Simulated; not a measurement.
What PBE and r²SCAN cost for RbO2

The system is a crystal of composition RbO2. A relaxation of cell and atoms at the r²SCAN level (3 atoms, 16×16×16 k mesh) took 6.9 min, on 1 thread of an Arm Neoverse V2. Every run below took under ten minutes.

Starting cell: 3 atoms, space group I4/mmm, edges of 4.504 Å, angles of 126°, 126° and 79.9°, 19.24 Å³ per atom. Relaxations of cell and atoms, computed with an electronic-structure code. Further output: populations. Settings: a 16×16×16 k mesh; spin-polarised.

Method  Basis        Relaxed volume (Å³/atom)  Gap (eV)  Net moment (μB)  Wall time  Hardware
PBE     PAW, 420 eV  20.67                     none      1.00             5.2 min    1 thread, Arm Neoverse V1
r²SCAN  PAW, 500 eV  19.32                     none      1.00             6.9 min    1 thread, Arm Neoverse V2

No ratio is drawn from the two times, since the runs differ in hardware and settings.

The r²SCAN run was launched with:
    dft run input.yaml --threads 1 --pin off --max-ram 2560MiB --backend cpu --events-out ev --progress --plain --runs-dir out

Each time is the wall time of a single run on a host shared with other jobs, which makes it rough. The program was a development build of December 2026, and later builds may differ in speed. With spin, its times can include a search for a lower state. Some runs may not have reached the lowest state. Results belong to these settings; their convergence is not shown here.
